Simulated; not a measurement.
# AlSnSiH4F: results and run times by method

AlSnSiH4F has 8 atoms, and is taken here as neutral and with spin multiplicity 1. A run at the r²SCAN-D4/def2-SVP level (96 basis functions) needed 1.7 s, on 1 thread of an Intel Xeon 6975P-C (Granite Rapids). Every run below took under ten seconds.

Neighbour distances include: Sn–Si 2.68 Å, Al–Si 2.63 Å, Al–F 1.65 Å, Sn–H 1.83 Å. Single points, computed with an electronic-structure code. Each run used 1 thread of an Intel Xeon 6975P-C (Granite Rapids).

| Method | Basis | Energy (hartree) | HOMO–LUMO gap (eV) | Wall time | Notes |
| --- | --- | --- | --- | --- | --- |
| r²SCAN-D4 | def2-SVP (96 functions) | −848.16825 | 1.14 | 1.7 s | no search from other starts; core potential |
| HF | STO-3G (54 functions) | −6588.12857 | – | 0.76 s |  |

No ratio is drawn from the two times, since the runs differ in settings.

The r²SCAN-D4/def2-SVP run was launched with `dft run input.yaml --threads 1 --pin off --max-ram 2610MiB --events-out events.jsonl --progress --plain --runs-dir runs`.

Times are wall-clock times, each measured once on a shared host, where other jobs can slow it. The times of the program are those of a development build of December 2026. Unless noted, its times include a search for a lower state from other starts. The results hold for the settings shown, and need not be converged.
